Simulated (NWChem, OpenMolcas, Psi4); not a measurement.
# What PBE and CCSD(T) cost for Si2H6O2

Si2H6O2 has 10 atoms, and is taken here with a charge of +1 and with spin multiplicity 2. A run at the CCSD(T)/6-31G* level (76 basis functions) finished in 53 s in Psi4, on 1 thread of an AMD EPYC 9R45 (Zen 5).

Neighbour distances: Si–Si 2.36 Å, Si–O 1.66 Å, Si–H 1.49 Å, O–H 0.96 Å. Single points, run with Psi4 1.11. Settings: 6-31G* (76 functions); unrestricted.

| Method | Energy (hartree) | Correlation energy (hartree) | Wall time | Hardware | Notes |
| --- | --- | --- | --- | --- | --- |
| PBE | −732.24509 | – | 31 s | 1 thread, AMD EPYC 9R45 (Zen 5) | also forces |
| r²SCAN | −732.58017 | – | 46 s | 1 thread, Intel Xeon 6975P-C (Granite Rapids) | also forces |
| HF | −730.76045 | – | 2.5 s | 1 thread, Intel Xeon 6975P-C (Granite Rapids) |  |
| B3LYP | −732.74773 | – | 19 s | 1 thread, Intel Xeon 6975P-C (Granite Rapids) |  |
| HSE06 | −732.34126 | – | 63 s | 1 thread, Intel Xeon Platinum 8488C (Sapphire Rapids) | also forces |
| ωB97M-V | −732.59992 | – | 3.2 min | 1 thread, Intel Xeon 6975P-C (Granite Rapids) |  |
| DSD-PBEP86 | −731.80780 | – | 24 s | 1 thread, Intel Xeon Platinum 8488C (Sapphire Rapids) | 12 frozen orbitals; density fitting for correlation |
| MP2 | −731.27397 | −0.51352 | 4.2 s | 1 thread, Intel Xeon 6975P-C (Granite Rapids) | 12 frozen orbitals |
| MP3 | −731.29565 | −0.53520 | 6.6 s | 1 thread, Intel Xeon 6975P-C (Granite Rapids) | 12 frozen orbitals |
| CCSD | −731.31333 | −0.55287 | 23 s | 1 thread, Intel Xeon 6975P-C (Granite Rapids) | 12 frozen orbitals |
| CCSD(T) | −731.32652 | −0.56607 | 53 s | 1 thread, AMD EPYC 9R45 (Zen 5) | 12 frozen orbitals |

With matching settings and hardware, MP3 took about 1.6 times as long as MP2, and CCSD about 5.6 times. No ratio to MP2 is drawn for CCSD(T), since the runs differ in hardware. MP2 gives 91 % of the correlation energy of CCSD(T).

The geometry is the same as above. Single points, computed with OpenMolcas 26.06. Settings: 6-31G* (76 functions). Each run used 1 thread of an AMD EPYC 7R43 (Zen 3).

| Method | Energy (hartree) | Notes |
| --- | --- | --- |
| PBE | −732.24509 | unrestricted |
| r²SCAN | −732.58020 | unrestricted |
| HF | −730.76045 | unrestricted |
| B3LYP | −732.74773 | unrestricted |
| CCSD(T) | −731.32653 | 12 frozen orbitals; restricted open-shell |

The geometry is the same as above. Single points, computed with NWChem 7.3.0. Settings: 6-31G* (76 functions); unrestricted.

| Method | Energy (hartree) | Correlation energy (hartree) | Notes |
| --- | --- | --- | --- |
| PBE | −732.24509 | – |  |
| HF | −730.76045 | – |  |
| PBE0 | −732.29634 | – |  |
| MP2 | −731.27397 | −0.51352 | 12 frozen orbitals |

On like hardware and at like settings, PBE0 took about as long as PBE. No ratio to PBE is drawn for MP2, since the runs differ in hardware and settings.

The CCSD(T) (Psi4) run was launched with `python calc.py`.

Times are wall-clock times, each measured once on a shared host, where other jobs can slow it. The results hold for the settings shown, and need not be converged.
